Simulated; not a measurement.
What PBE and CCSD(T) cost for Mg2H2Br2

Mg2H2Br2 has 6 atoms, and is taken here as neutral and with spin multiplicity 1. A run at the CCSD(T)/def2-TZVP level (172 basis functions) took 96 s, on 4 threads of an Arm Neoverse V2, building on an earlier run.

Neighbour distances: Mg–Br 2.58 Å, Mg–Mg 3.50 Å, Mg–H 1.70 Å. Single points, computed with an electronic-structure code. Settings: no search from other starts. Each one ran with 4 threads of an Arm Neoverse V2.

Method     Basis                      Energy (hartree)  Correlation energy (hartree)  HOMO–LUMO gap (eV)  Wall time  Notes
LDA        def2-TZVP (172 functions)  −5540.79665       –                             4.69                1.0 s      started from an earlier run
PBE-D4     def2-TZVP (172 functions)  −5548.80789       –                             4.84                1.9 s      started from an earlier run
r²SCAN-D4  def2-TZVP (172 functions)  −5549.75761       –                             5.54                4.2 s      started from an earlier run
HF         6-31G (84 functions)       −5544.60890       –                             11.88               0.60 s
BHLYP-D4   def2-TZVP (172 functions)  −5549.83463       –                             8.46                3.3 s      started from an earlier run
ωB97M-V    def2-TZVP (172 functions)  −5549.52334       –                             10.24               10 s       started from an earlier run
ωB97X-V    def2-TZVP (172 functions)  −5549.29983       –                             10.80               8.0 s      started from an earlier run
B2PLYP     def2-TZVP (172 functions)  −5548.93496       –                             –                   4.9 s      20 frozen orbitals; started from an earlier run
RPA@PBE    def2-TZVP (172 functions)  −5546.80756       −1.45699                      –                   3.8 s      20 frozen orbitals; started from an earlier run
CCSD(T)    def2-TZVP (172 functions)  −5546.40833       −1.01092                      –                   96 s       20 frozen orbitals; started from an earlier run

No ratio to PBE-D4/def2-TZVP is drawn for the higher levels, because of a start from an earlier run.

The CCSD(T)/def2-TZVP run was launched with:
    dft run in.yaml --threads 4 --pin off --events-out ev --progress --plain --max-ram 3916MiB

Times are wall-clock times, each measured once on a host shared with other jobs, which makes it rough. The times of the program are those of a development build of December 2026. Results belong to these settings; their convergence is not shown here.
